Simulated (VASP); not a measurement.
# The cost of calculations on ErZn2

The system is a periodic cell of composition ErZn2. A run at the r²SCAN level (3 atoms, 2×2×1 shifted k mesh) finished in 7.2 min in VASP, with 1 MPI rank on an AMD EPYC (Zen 5). Every run below took under ten minutes.

Cell: 3 atoms, space group P1, edges of 4.263, 4.069 and 6.685 Å, angles of 91°, 88.4° and 118.6°, 33.93 Å³ per atom. Single points with forces, stress and fields on a grid, run with VASP 6.6.1. Settings: a 2×2×1 shifted k mesh; no spin polarisation. Each one ran with 1 MPI rank on an AMD EPYC (Zen 5).

| Method | Basis | Pressure (GPa) | Largest force (eV/Å) | Wall time |
| --- | --- | --- | --- | --- |
| PBE | PAW (Er, Zn), 600 eV | 1.2 | 2.046 | 2.0 min |
| r²SCAN | PAW (Er, Zn), 800 eV | −0.3 | 1.960 | 7.2 min |

No cost ratio is given, since the runs differ in settings. The forces show that the atoms are well away from equilibrium. The time of r²SCAN includes a first step with PBE, which took 2.1 min.

Each step of the r²SCAN run was launched with `mpirun -np 1 vasp_std > vasp.out`.

Times are wall-clock times, each measured once on a shared host, where other jobs can slow it. The 2×2×1 mesh is coarse, and a denser one would cost more. Results belong to these settings; their convergence is not shown here.
